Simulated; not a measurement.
# Timings for C2F2Ge: HF and r²SCAN

C2F2Ge (SMILES [C]=[C]=[Ge]([F])[F]) has 5 atoms, and is taken here as neutral and with spin multiplicity 1. A run at the r²SCAN-D4/def2-SVP level (88 basis functions) took 3.6 s, on 1 thread of an Arm Neoverse V1. Every run below took under ten seconds.

Neighbour distances: Ge–F 1.79 Å, Ge–C 2.15 Å, C–C 1.18 Å. Single points, computed with an electronic-structure code. Each run used 1 thread of an Arm Neoverse V1.

| Method | Basis | Energy (hartree) | Wall time | Notes |
| --- | --- | --- | --- | --- |
| r²SCAN-D4 | def2-SVP (88 functions) | −2352.09969 | 3.6 s | no search from other starts |
| HF | STO-3G (38 functions) | −2322.31665 | 0.36 s |  |

No ratio is drawn from the two times, since the runs differ in settings.

The r²SCAN-D4/def2-SVP run was launched with `dft run input.yaml --threads 1 --pin off --max-ram 2610MiB --events-out events.jsonl --progress --plain --runs-dir runs`.

Each time is the wall time of a single run on a shared host, where other jobs can slow it. The program was a development build of December 2026, and later builds may differ in speed. Unless noted, its times include a search for a lower state from other starts. Results belong to these settings; their convergence is not shown here.
